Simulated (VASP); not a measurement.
# Sr2WCrO6: results and run times by method

The system is a crystal of composition Sr2WCrO6. A run at the r²SCAN level (10 atoms, 8×8×8 k mesh) took 24 min in VASP, with 1 MPI rank on an Intel Xeon.

Starting cell: 10 atoms, space group Fm-3m, edges of 5.594 Å, angles of 60°, 12.37 Å³ per atom. Relaxation of the atoms, computed with VASP 6.6.1. Further output: populations. Settings: plane waves to 520 eV with PAW (Cr_pv, O, Sr_sv, W_sv); a 4×4×4 k mesh; spin-polarised. PBE+U (U = 3.7 eV on Cr) took 4.3 min with 4 MPI ranks on an AMD EPYC 7R13 (Zen 3). Result: no gap, net moment 2.00 μB.

A busy host probably lengthened the run of PBE+U.

Another cell: 10 atoms, space group Fm-3m, edges of 5.580 Å, angles of 60°, 12.28 Å³ per atom. Single point with forces, stress and fields on a grid, run with VASP 6.6.1. Settings: plane waves to 770 eV with PAW (Cr_sv, O, Sr_sv, W_sv); an 8×8×8 k mesh; no spin polarisation. r²SCAN took 24 min with 1 MPI rank on an Intel Xeon. Result: no gap, pressure 14.5 GPa, largest force 6.358 eV/Å.

The forces show that the atoms are well away from equilibrium. The time of r²SCAN includes a first step with PBE, which took 7.4 min.

Each step of the r²SCAN run was launched with `mpirun -np 1 vasp_std > vasp.out`.

Each time is the wall time of a single run on a shared host, where other jobs can slow it. Results belong to these settings; their convergence is not shown here.
